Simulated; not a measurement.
# Timings for Na14Cl14: PBE, MP2 and more

Na14Cl14 has 28 atoms, and is taken here as neutral and with spin multiplicity 1. A run at the MP2/def2-SVP level (462 basis functions) needed 8.5 s, on one NVIDIA H100 GPU and 4 threads of an AMD EPYC 7R13 (Zen 3), building on an earlier run. Every run below took under a minute.

Neighbour distances: Na–Cl 2.58 to 2.84 Å, Na–Na 3.43 to 4.10 Å. Single points, computed with an electronic-structure code. Settings: no search from other starts; started from an earlier run. Each one ran with one NVIDIA H100 GPU and 4 threads of an AMD EPYC 7R13 (Zen 3).
- PBE-D4 (def2-TZVP, 966 functions; density fitting; also forces): 8.5 s; energy −8712.71013 hartree, HOMO–LUMO gap 5.02 eV, dipole 0.43 D
- r²SCAN-D4 (def2-TZVP, 966 functions; density fitting): 8.5 s; energy −8716.19903 hartree, HOMO–LUMO gap 5.92 eV
- HF (def2-TZVP, 966 functions; density fitting): 11 s; energy −8701.04179 hartree, HOMO–LUMO gap 11.63 eV
- PBE0-D4 (def2-TZVP, 966 functions; density fitting): 11 s; energy −8713.46386 hartree, HOMO–LUMO gap 6.98 eV
- MP2 (def2-SVP, 462 functions; 84 frozen orbitals): 8.5 s; energy −8700.26030 hartree, correlation energy −2.07340 hartree

No ratio to PBE-D4/def2-TZVP is drawn for r²SCAN-D4/def2-TZVP, PBE0-D4/def2-TZVP or MP2/def2-SVP, since the runs differ in settings.

The MP2/def2-SVP run was launched with `dft run in.yaml --threads 4 --pin off --events-out ev --progress --plain --max-ram 46080MiB --backend cuda --devices 0, --max-vram 37GiB`.

Times are wall-clock times, each measured once on a host shared with other jobs, which makes it rough. Other jobs may have used the GPU too. The program was a development build of December 2026, and later builds may differ in speed. Results belong to these settings; their convergence is not shown here.
